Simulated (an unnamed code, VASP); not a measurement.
# The cost of calculations on ScNi2In

The system is a crystal of composition ScNi2In. A relaxation of cell and atoms at the r²SCAN level (4 atoms, 12×12×12 k mesh) needed 2.2 min in the unnamed code, on 1 thread of an Arm Neoverse V2.

Starting cell: 4 atoms, space group Fm-3m, edges of 4.442 Å, angles of 60°, 15.49 Å³ per atom. Relaxation of cell and atoms, computed with the unnamed code. Settings: plane waves to 500 eV with PAW; a 12×12×12 k mesh; no spin polarisation. r²SCAN took 2.2 min on 1 thread of an Arm Neoverse V2. Result: relaxed volume 15.05 Å³/atom, no gap.

The cell is the same as at the start above. Single point, computed with VASP 6.6.1. Settings: plane waves to 600 eV with PAW (In_d, Ni, Sc_sv); a 6×6×6 k mesh; no spin polarisation; PBE. Result: no gap, pressure 0.1 GPa.

The r²SCAN run was launched with `dft run input.yaml --threads 1 --pin off --max-ram 2560MiB --backend cpu --events-out ev --progress --plain --runs-dir out`.

Times are wall-clock times, each measured once on a host shared with other jobs, which makes it rough. The times of the unnamed code are those of a development build of December 2026. The results hold for the settings shown, and need not be converged.
